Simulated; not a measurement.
# Timings for C2H6GeO2Si: PBE, CCSD(T) and more

C2H6GeO2Si (SMILES O[SiH2]C#[C][GeH2][OH]) has 12 atoms, and is taken here as neutral and with spin multiplicity 1. A run at the CCSD(T)/def2-TZVPP level (298 basis functions) needed 3.9 s, on one NVIDIA H100 GPU and 2 threads of an AMD EPYC 7R13 (Zen 3).

Neighbour distances include: Ge–O 1.78 Å, Ge–C 1.91 Å, Si–O 1.64 Å, Si–C 1.83 Å. Single points, run with an electronic-structure code. Hardware for each run: one NVIDIA H100 GPU and 2 threads of an AMD EPYC 7R13 (Zen 3).

| Method | Basis | Energy (hartree) | Correlation energy (hartree) | HOMO–LUMO gap (eV) | Dipole (D) | Wall time | Notes |
| --- | --- | --- | --- | --- | --- | --- | --- |
| PBE-D4 | def2-TZVPP (298 functions) | −2596.16429 | – | 5.05 | 0.54 | 2.0 s | also forces |
| r²SCAN-D4 | def2-TZVPP (298 functions) | −2596.73718 | – | 5.56 | 0.60 | 2.4 s | also forces |
| PBE0-D4 | def2-TZVPP (298 functions) | −2596.25236 | – | 7.18 | – | 1.7 s |  |
| ωB97M-V | def2-TZVPP (298 functions) | −2596.67703 | – | 11.30 | 0.70 | 3.0 s | also forces |
| ωB97X-V | def2-TZVPP (298 functions) | −2596.58013 | – | 11.62 | – | 2.4 s |  |
| B2PLYP | def2-TZVPP (298 functions) | −2596.24465 | – | – | – | 2.2 s | 18 frozen orbitals |
| MP2 | def2-QZVPP (567 functions) | −2594.94602 | −1.48373 | – | – | 4.4 s | 18 frozen orbitals |
| CCSD(T) | def2-TZVPP (298 functions) | −2594.62974 | −1.22919 | – | – | 3.9 s | 18 frozen orbitals |

No ratio to PBE-D4/def2-TZVPP is drawn for the higher levels, because of different settings or a GPU on a shared host.

The CCSD(T)/def2-TZVPP run was launched with `dft run in.yaml --threads 2 --pin off --events-out ev --progress --plain --max-ram 22528MiB --backend cuda --devices 0, --max-vram 18GiB`.

Times are wall-clock times, each measured once on a host shared with other jobs, which makes it rough. Other jobs may have used the GPU too. The times of the program are those of a development build of December 2026. Unless noted, its times include a search for a lower state from other starts. The results hold for the settings shown, and need not be converged.
